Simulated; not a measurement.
Timings for C2H8OSSi: r²SCAN, CCSD(T) and more

C2H8OSSi (SMILES CS[SiH](C)O) has 13 atoms, and is taken here as neutral and with spin multiplicity 1. A run at the CCSD(T)/def2-SVP level (118 basis functions) needed 13 s, on 2 threads of an Intel Xeon at 2.7 GHz. Every run below took under a minute.

Neighbour distances include: Si–S 2.16 Å, C–S 1.84 Å, Si–O 1.69 Å, Si–C 1.87 Å. Single points, run with an electronic-structure code. Each one ran with 2 threads of an Intel Xeon at 2.7 GHz.

Method   Basis                       Energy (hartree)  Correlation energy (hartree)  Wall time  Notes
MP2      def2-TZVPP (289 functions)  −842.79659        −0.89955                      12 s       13 frozen orbitals
CCSD(T)  def2-SVP (118 functions)    −842.25429        −0.79011                      13 s       13 frozen orbitals

No cost ratio is given, since the runs differ in settings.

Another geometry was used too. Neighbour distances include: Si–S 2.16 Å, C–S 1.82 Å, Si–O 1.62 Å, Si–C 1.89 Å. Single point, computed with an electronic-structure code. Settings: def2-SVP (118 functions); no search from other starts. r²SCAN-D4 took 2.5 s on 2 threads of an Intel Xeon at 2.7 GHz. Result: energy −843.53603 hartree.

The CCSD(T)/def2-SVP run was launched with:
    dft run input.yaml --threads 2 --pin off --max-ram 4350MiB --events-out events.jsonl --progress --plain --runs-dir runs

Times are wall-clock times, each measured once on a host shared with other jobs, which makes it rough. The program was a development build of December 2026, and later builds may differ in speed. Unless noted, its times include a search for a lower state from other starts. The results hold for the settings shown, and need not be converged.
